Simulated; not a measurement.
# How long does B2PLYP take for TiBrCl3?

TiBrCl3 has 5 atoms, and is taken here with a charge of −1 and with spin multiplicity 2. A run at the B2PLYP/def2-TZVPD level (243 basis functions) finished in 29 s, on 4 threads of an Arm Neoverse V2, building on an earlier run. Every run below took under five minutes.

Neighbour distances: Ti–Br 2.33 Å, Ti–Cl 2.17 Å. Single points, run with an electronic-structure code. Settings: def2-TZVPD (243 functions); unrestricted; no search from other starts. Each one ran with 4 threads of an Arm Neoverse V2.
- PBE-D4 (started from an earlier run): 16 s; energy −4803.47181 hartree
- PBE0-D4: 75 s; energy −4803.68945 hartree
- B2PLYP (29 frozen orbitals; started from an earlier run): 29 s; energy −4803.68243 hartree

No ratio to PBE-D4 is drawn for PBE0-D4 or B2PLYP, because of different settings or a start from an earlier run. The highest filled level lies above zero in at least one run, where the extra charge is then held only by the finite basis.

The B2PLYP run was launched with `dft run in.yaml --threads 4 --pin off --events-out ev --progress --plain --max-ram 4787MiB`.

Each time is the wall time of a single run on a host shared with other jobs, which makes it rough. The times of the program are those of a development build of December 2026. The results hold for the settings shown, and need not be converged.
